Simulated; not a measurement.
# BSi2NH7Br at 3 levels of theory: results, times and hardware

BSi2NH7Br (SMILES B[SiH2]N[SiH2]Br) has 12 atoms, and is taken here as neutral and with spin multiplicity 1. A run at the CCSD(T)/def2-SVP level (131 basis functions) took 56 s, on 2 threads of an Intel Xeon at 2.5 GHz (Skylake/Cascade Lake). Every run below took under a minute.

Neighbour distances include: Si–Br 2.26 Å, Si–N 1.73 to 1.76 Å, B–Si 2.01 Å, Si–H 1.48 to 1.50 Å. Single points, computed with an electronic-structure code. Each one ran with 2 threads of an Intel Xeon at 2.5 GHz (Skylake/Cascade Lake).

| Method | Basis | Energy (hartree) | Correlation energy (hartree) | Wall time | Notes |
| --- | --- | --- | --- | --- | --- |
| MP2 | def2-TZVPP (292 functions) | −3234.44829 | −0.82760 | 38 s | 21 frozen orbitals |
| CCSD(T) | def2-SVP (131 functions) | −3233.74947 | −0.75114 | 56 s | 21 frozen orbitals |

No ratio is drawn from the two times, since the runs differ in settings.

Another geometry was used too. Neighbour distances include: Si–Br 2.21 Å, Si–N 1.71 to 1.75 Å, B–Si 1.95 Å, Si–H 1.45 to 1.48 Å. Single point, computed with an electronic-structure code. Settings: def2-SVP (131 functions); no search from other starts. r²SCAN-D4 took 9.7 s on 2 threads of an Intel Xeon at 2.5 GHz (Skylake/Cascade Lake). Result: energy −3236.32132 hartree, HOMO–LUMO gap 2.80 eV.

The CCSD(T)/def2-SVP run was launched with `dft run input.yaml --threads 2 --pin off --max-ram 5220MiB --events-out events.jsonl --progress --plain --runs-dir runs`.

Times are wall-clock times, each measured once on a host shared with other jobs, which makes it rough. The program was a development build of December 2026, and later builds may differ in speed. Unless noted, its times include a search for a lower state from other starts. The results hold for the settings shown, and need not be converged.
